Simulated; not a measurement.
# C8H6 at 3 levels of theory: results, times and hardware

C8H6 (SMILES C#CC=CC=CC#C) has 14 atoms, and is taken here as neutral and with spin multiplicity 1. A run at the CCSD(T)/def2-SVP level (142 basis functions) finished in 96 s, on 2 threads of an Arm Neoverse N1. Every run below took under five minutes.

Neighbour distances: C–C 1.22 to 1.43 Å, C–H 1.07 to 1.10 Å. Single points, run with an electronic-structure code. Each one ran with 2 threads of an Arm Neoverse N1.
- MP2 (def2-TZVPP, 332 functions; 8 frozen orbitals): 28 s; energy −307.61339 hartree, correlation energy −1.23281 hartree
- CCSD(T) (def2-SVP, 142 functions; 8 frozen orbitals): 96 s; energy −307.16363 hartree, correlation energy −1.12220 hartree

No cost ratio is given, since the runs differ in settings.

Another geometry was used too. Neighbour distances: C–C 1.20 to 1.43 Å, C–H 1.05 to 1.08 Å. Single point, computed with an electronic-structure code. Settings: def2-SVP (142 functions); no search from other starts. r²SCAN-D4 took 5.1 s on 2 threads of an Arm Neoverse N1. Result: energy −307.86921 hartree, HOMO–LUMO gap 2.89 eV.

The CCSD(T)/def2-SVP run was launched with `dft run input.yaml --threads 2 --pin off --max-ram 5220MiB --events-out events.jsonl --progress --plain --runs-dir runs`.

Times are wall-clock times, each measured once on a host shared with other jobs, which makes it rough. The program was a development build of December 2026, and later builds may differ in speed. Unless noted, its times include a search for a lower state from other starts. The results hold for the settings shown, and need not be converged.
